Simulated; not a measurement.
Timings for SnSiNH7O3: r²SCAN, CCSD(T) and more

SnSiNH7O3 has 13 atoms, and is taken here as neutral and with spin multiplicity 1. A run at the CCSD(T)/def2-SVP level (135 basis functions) finished in 20 s, on 2 threads of an AMD EPYC 9R45 (Zen 5). Every run below took under a minute.

Neighbour distances include: Sn–O 1.98 Å, Sn–N 2.01 Å, Si–N 1.74 Å, Si–H 1.49 to 1.50 Å. Single points, run with an electronic-structure code. Settings: core potential. Each run used 2 threads of an AMD EPYC 9R45 (Zen 5).

Method   Basis                       Energy (hartree)  Correlation energy (hartree)  Wall time  Notes
MP2      def2-TZVPP (314 functions)  −787.02214        −1.39565                      6.3 s      13 frozen orbitals
CCSD(T)  def2-SVP (135 functions)    −786.15819        −1.02249                      20 s       13 frozen orbitals

No ratio is drawn from the two times, since the runs differ in settings.

Another geometry was used too. Neighbour distances include: Sn–O 1.91 to 1.92 Å, Sn–N 1.98 Å, Si–N 1.74 Å, Si–H 1.46 to 1.47 Å. Single point, run with an electronic-structure code. Settings: def2-SVP (135 functions); no search from other starts; core potential. r²SCAN-D4 took 1.2 s on 2 threads of an AMD EPYC 9R45 (Zen 5). Result: energy −788.07163 hartree.

The CCSD(T)/def2-SVP run was launched with:
    dft run input.yaml --threads 2 --pin off --max-ram 4350MiB --events-out events.jsonl --progress --plain --runs-dir runs

Each time is the wall time of a single run on a host shared with other jobs, which makes it rough. The times of the program are those of a development build of December 2026. Unless noted, its times include a search for a lower state from other starts. The results hold for the settings shown, and need not be converged.
